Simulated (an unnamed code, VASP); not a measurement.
# FeS2: results and run times by method

The system is a crystal of composition FeS2. A run at the HSE06 level (12 atoms, 2×2×2 k mesh) needed 22 min in VASP, with 1 MPI rank on an AMD EPYC 7R13 (Zen 3).

Cell: 12 atoms, space group Pa-3, edges of 5.418 Å, angles of 90°, 13.25 Å³ per atom. Single points with forces and stress, computed with VASP 6.6.1.

| Method | Basis | k mesh | Gap (eV) | Pressure (GPa) | Largest force (eV/Å) | Wall time | Hardware | Notes |
| --- | --- | --- | --- | --- | --- | --- | --- | --- |
| PBE | PAW (Fe, S), 420 eV | 6×6×6 | 0.62 | −1.0 | 0.235 | 61 s | 1 MPI rank, Intel Xeon 6975P-C (Granite Rapids) | no spin polarisation; also fields on a grid |
| SCAN | PAW (Fe, S), 420 eV | 6×6×6 | 1.16 | −1.1 | 0.369 | 4.2 min | 1 MPI rank, Intel Xeon 6975P-C (Granite Rapids) | no spin polarisation; also fields on a grid |
| r²SCAN | PAW (Fe, S), 660 eV | 5×5×5 | 0.93 | −1.3 | 0.135 | 12 min | 1 MPI rank, Intel Xeon | spin-polarised; also populations |
| HSE06 | PAW (Fe, S), 420 eV | 2×2×2 | 2.34 | −1.3 | 0.843 | 22 min | 1 MPI rank, AMD EPYC 7R13 (Zen 3) | no spin polarisation |
| HSE06 | PAW (Fe, S), 520 eV | 3×3×3 | 2.26 | −1.0 | 0.935 | 15 min | 1 × NVIDIA H100 + 1 MPI rank, Intel Xeon Platinum 8481C (Sapphire Rapids) | PRECFOCK = Fast; no spin polarisation |

No ratio to PBE is drawn for the higher levels, because of different hardware or settings or possibly different loads on the hosts. From PBE to SCAN the gap goes from 0.62 to 1.16 eV. The times of r²SCAN, HSE06 (CPU) and HSE06 (GPU) include a first step with PBE, which took 4.4 min, 37 s and 32 s.

Starting cell: 12 atoms, space group Pa-3, edges of 5.403 Å, angles of 90°, 13.15 Å³ per atom. Relaxations of cell and atoms, computed with the unnamed code. Settings: a 4×4×4 k mesh; no spin polarisation. Each run used 8 threads of an AMD EPYC 7R43 (Zen 3).

| Method | Basis | Relaxed volume (Å³/atom) | Gap (eV) |
| --- | --- | --- | --- |
| PBEsol | PAW, 420 eV | 12.57 | 0.26 |
| r²SCAN | PAW, 500 eV | 13.14 | 0.92 |

Each step of the HSE06 (CPU) run was launched with `mpirun -np 1 vasp_std > vasp.out`.

Times are wall-clock times, each measured once on a shared host, where other jobs can slow it. Other jobs may have used the GPU too. The unnamed code was a development build of December 2026. Gaps are read on the k mesh, which can miss the band edges. Some runs may not have reached the lowest state. The results hold for the settings shown, and need not be converged.
